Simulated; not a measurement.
# B2H2Cl2F2: results and run times by method

B2H2Cl2F2 (SMILES F[B-]1(F)[Cl+][BH2-][Cl+]1) has 8 atoms, and is taken here as neutral and with spin multiplicity 1. A run at the CCSD(T)/def2-SVP level (102 basis functions) finished in 8.7 s, on 2 threads of an Arm Neoverse V2. Every run below took under ten seconds.

Neighbour distances: B–Cl 1.96 to 1.98 Å, B–F 1.32 Å, B–H 1.20 Å. Single points, computed with an electronic-structure code. Each one ran with 2 threads of an Arm Neoverse V2.
- PBE0 (def2-SVPD, 156 functions; also forces): 5.1 s; energy −1170.14351 hartree, HOMO–LUMO gap 8.41 eV, dipole 1.00 D
- MP2 (def2-TZVPP, 236 functions; 14 frozen orbitals): 5.1 s; energy −1169.80345 hartree, correlation energy −1.10089 hartree
- CCSD(T) (def2-SVP, 102 functions; 14 frozen orbitals): 8.7 s; energy −1168.96916 hartree, correlation energy −0.88519 hartree

No ratio to PBE0/def2-SVPD is drawn for MP2/def2-TZVPP or CCSD(T)/def2-SVP, since the runs differ in settings.

Another geometry was used too. Neighbour distances: B–Cl 1.90 to 1.93 Å, B–F 1.33 Å, B–H 1.17 Å. Single point, computed with an electronic-structure code. Settings: def2-SVP (102 functions); no search from other starts. r²SCAN-D4 took 1.6 s on 2 threads of an Arm Neoverse V2. Result: energy −1170.50336 hartree, HOMO–LUMO gap 7.11 eV.

The CCSD(T)/def2-SVP run was launched with `dft run input.yaml --threads 2 --pin off --max-ram 5220MiB --events-out events.jsonl --progress --plain --runs-dir runs`.

Times are wall-clock times, each measured once on a shared host, where other jobs can slow it. The times of the program are those of a development build of December 2026. Unless noted, its times include a search for a lower state from other starts. Results belong to these settings; their convergence is not shown here.
